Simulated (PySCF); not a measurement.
# The cost of calculations on C6H8O3

C6H8O3 (SMILES C=CC1OCC1C(=O)O) has 17 atoms, and is taken here as neutral and with spin multiplicity 1. An NMR calculation at the PBE0/pcSseg-1 level (193 basis functions) took 93 s in PySCF, on 1 thread of an Intel Xeon at 2.5 GHz.

Neighbour distances: C–O 1.20 to 1.43 Å, C–C 1.32 to 1.56 Å, O–H 0.97 Å, C–H 1.08 to 1.10 Å. NMR calculations with field gradients, run with PySCF 2.14.0 (with in-house routines). Settings: pcSseg-1 (193 functions); density fitting.
- OPBE (also a triplet excitation): 75 s on 1 thread of an Intel Xeon at 2.7 GHz; mean C shielding 85.6 ppm, mean H shielding 26.23 ppm, HOMO–LUMO gap 4.83 eV
- revPBE (continuum solvent, chloroform; also a triplet excitation): 62 s on 1 thread of an Intel Xeon at 2.7 GHz; mean C shielding 77.1 ppm, mean H shielding 26.16 ppm, HOMO–LUMO gap 4.80 eV
- PBE0: 93 s on 1 thread of an Intel Xeon at 2.5 GHz; mean C shielding 80.4 ppm, mean H shielding 26.29 ppm, HOMO–LUMO gap 7.38 eV

No ratio to OPBE is drawn for PBE0, since the runs differ in hardware and settings.

Times are wall-clock times, each measured once on a host shared with other jobs, which makes it rough. The results hold for the settings shown, and need not be converged.
